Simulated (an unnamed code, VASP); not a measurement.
# The cost of calculations on Pd2Au

The system is a crystal of composition Pd2Au. A relaxation of cell and atoms at the r²SCAN level (12 atoms, 4×4×3 k mesh) needed 24 min in VASP, with 4 MPI ranks on an Intel Xeon Platinum 8259CL (Cascade Lake).

Starting cell: 12 atoms, space group P-3m1, edges of 5.596, 5.597 and 6.939 Å, angles of 90°, 90° and 120°, 15.69 Å³ per atom. Relaxation of cell and atoms, computed with VASP 6.6.1. Settings: plane waves to 600 eV with PAW (Au, Pd); a 4×4×3 k mesh; no spin polarisation; symmetry off. r²SCAN took 24 min with 4 MPI ranks on an Intel Xeon Platinum 8259CL (Cascade Lake). Result: relaxed volume 15.88 Å³/atom, no gap.

The time of r²SCAN includes a first step with PBE, which took 2.3 min.

Starting cell: 3 atoms, space group P-3m1, edges of 2.798, 2.798 and 6.899 Å, angles of 90°, 90° and 120°, 15.59 Å³ per atom. Relaxation of cell and atoms, run with the unnamed code. Settings: plane waves to 420 eV with PAW; a 6×6×4 k mesh; no spin polarisation; PBE. Result: relaxed volume 16.15 Å³/atom, no gap.

Each step of the r²SCAN run was launched with `mpirun -np 4 vasp_std > vasp.out`.

Each time is the wall time of a single run on a host shared with other jobs, which makes it rough. The results hold for the settings shown, and need not be converged.
